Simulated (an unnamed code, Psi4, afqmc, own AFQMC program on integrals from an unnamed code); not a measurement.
# What PBE and CCSDT(Q) cost for SiBrCl

SiBrCl has 3 atoms, and is taken here as neutral and with spin multiplicity 1. A run at the CCSDT(Q)/def2-TZVP level (122 basis functions) needed 67 s in the unnamed code, on one NVIDIA H100 GPU and 1 thread of an AMD EPYC 7R13 (Zen 3).

Neighbour distances: Si–Br 2.26 Å, Si–Cl 2.09 Å. Single points, computed with the unnamed code.

| Method | Basis | Energy (hartree) | Correlation energy (hartree) | Wall time | Hardware | Notes |
| --- | --- | --- | --- | --- | --- | --- |
| PBE | def2-TZVP (122 functions) | −3323.21834 | – | 2.8 s | 1 thread, AMD EPYC 7R13 (Zen 3) | unrestricted |
| r²SCAN | def2-TZVP (122 functions) | −3323.86209 | – | 7.5 s | 1 thread, AMD EPYC 7R13 (Zen 3) | unrestricted |
| HF | def2-TZVP (122 functions) | −3320.93630 | – | 8.5 s | 1 × NVIDIA H100 + 1 thread, AMD EPYC 7R13 (Zen 3) | unrestricted |
| B3LYP | def2-TZVP (122 functions) | −3323.99751 | – | 6.0 s | 1 thread, AMD EPYC 7R13 (Zen 3) | unrestricted |
| PBE0 | def2-TZVP (122 functions) | −3323.36538 | – | 5.5 s | 1 thread, AMD EPYC 7R13 (Zen 3) | unrestricted |
| ωB97M-V | def2-TZVP (122 functions) | −3323.75836 | – | 14 s | 1 thread, AMD EPYC 7R13 (Zen 3) | unrestricted |
| B2PLYP | def2-TZVP (122 functions) | −3323.26828 | – | 9.5 s | 1 thread, AMD EPYC 7R13 (Zen 3) | 24 frozen orbitals; unrestricted |
| CCSD(T) | def2-TZVPP (132 functions) | −3321.44116 | −0.50475 | 4.9 s | 1 × NVIDIA H100 + 1 thread, AMD EPYC 7R13 (Zen 3) | 24 frozen orbitals |
| CCSD(T) | def2-QZVPP (229 functions) | −3321.55791 | −0.55091 | 9.5 s | 1 × NVIDIA H100 + 1 thread, AMD EPYC 7R13 (Zen 3) | 24 frozen orbitals |
| CCSDT(Q) | def2-TZVP (122 functions) | −3321.43929 | −0.50320 | 67 s | 1 × NVIDIA H100 + 1 thread, AMD EPYC 7R13 (Zen 3) | 24 frozen orbitals |

No ratio to PBE/def2-TZVP is drawn for the higher levels, because of different hardware or settings or searches for a lower state.

The geometry is the same as above. Single point, run with afqmc (an in-house AFQMC program). Settings: def2-TZVP (122 functions); 18 correlated electrons; integrals made beforehand; AFQMC/CISD (phaseless, with the CISD trial state; statistical error 0.30 millihartree) on one NVIDIA H100 GPU and 2 threads of an AMD EPYC 7R13 (Zen 3). Result: energy −3321.43916 hartree.

Another geometry was used too. Neighbour distances: Si–Br 2.25 Å, Si–Cl 2.08 Å. Single points, computed with the unnamed code. Settings: def2-TZVPP (132 functions). Each run used 4 threads of an Arm Neoverse V1.

| Method | Energy (hartree) | Correlation energy (hartree) | HOMO–LUMO gap (eV) | Wall time | Notes |
| --- | --- | --- | --- | --- | --- |
| revPBE-D4 | −3323.58184 | – | 2.86 | 0.65 s |  |
| RPA@PBE | −3321.78040 | −0.88699 | – | 1.4 s | 19 frozen orbitals |

No ratio is drawn from the two times, because of a very short run.

Neighbour distances: Si–Br 2.25 Å, Si–Cl 2.08 Å. Single points, run with Psi4 1.11. Settings: density fitting. Each run used 2 threads of an AMD EPYC (Zen 3).

| Method | Basis | Energy (hartree) | Correlation energy (hartree) | HOMO–LUMO gap (eV) | Dipole (D) | Notes |
| --- | --- | --- | --- | --- | --- | --- |
| PBE-D4 | def2-TZVPP (132 functions) | −3323.22225 | – | 2.84 | 0.76 |  |
| r²SCAN-D4 | def2-TZVPP (132 functions) | −3323.86315 | – | 3.11 | 0.75 |  |
| B3LYP-D4 | def2-TZVPP (132 functions) | −3324.00408 | – | 4.32 | 0.98 |  |
| MP2 | def2-QZVPP (229 functions) | −3321.91131 | −0.90435 | – | – | 19 frozen orbitals; density fitting for correlation |

No ratio to PBE-D4/def2-TZVPP is drawn for r²SCAN-D4/def2-TZVPP, B3LYP-D4/def2-TZVPP or MP2/def2-QZVPP, since the runs differ in settings.

The CCSDT(Q)/def2-TZVP run was launched with `dft run in.yaml --threads 1 --pin off --events-out ev --progress --plain --max-ram 16896MiB --backend cuda --devices 0, --max-vram 18GiB`.

Times are wall-clock times, each measured once on a shared host, where other jobs can slow it. Other jobs may have used the GPU too. The times of the unnamed code are those of a development build of December 2026. Unless noted, its times include a search for a lower state from other starts. Results belong to these settings; their convergence is not shown here.
